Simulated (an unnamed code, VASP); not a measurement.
# SrPd2O3 at 2 levels of theory: results, times and hardware

The system is a crystal of composition SrPd2O3. A relaxation of cell and atoms at the r²SCAN+rVV10 level (6 atoms, 12×12×4 k mesh) finished in 81 min in VASP, with 1 MPI rank on an AMD EPYC (Zen 5).

Starting cell: 6 atoms, space group P-3m1, edges of 3.447, 3.447 and 7.188 Å, angles of 90°, 90° and 120°, 12.33 Å³ per atom. Relaxation of cell and atoms, run with VASP 6.6.1. Settings: plane waves to 660 eV with PAW (O, Pd, Sr_sv); a 12×12×4 k mesh; no spin polarisation. r²SCAN+rVV10 took 81 min with 1 MPI rank on an AMD EPYC (Zen 5). Result: relaxed volume 12.55 Å³/atom, no gap.

The time of r²SCAN+rVV10 includes a first relaxation with PBE, which took 13 min.

Starting cell: 6 atoms, space group P-3m1, edges of 3.571, 3.571 and 8.741 Å, angles of 90°, 90° and 120°, 16.09 Å³ per atom. Relaxation of cell and atoms, computed with the unnamed code. Settings: plane waves to 420 eV with PAW; a 9×9×4 k mesh; no spin polarisation; PBEsol. Result: relaxed volume 12.33 Å³/atom, no gap.

Each step of the r²SCAN+rVV10 run was launched with `mpirun -np 1 vasp_std > vasp.out`.

Times are wall-clock times, each measured once on a shared host, where other jobs can slow it. The results hold for the settings shown, and need not be converged.
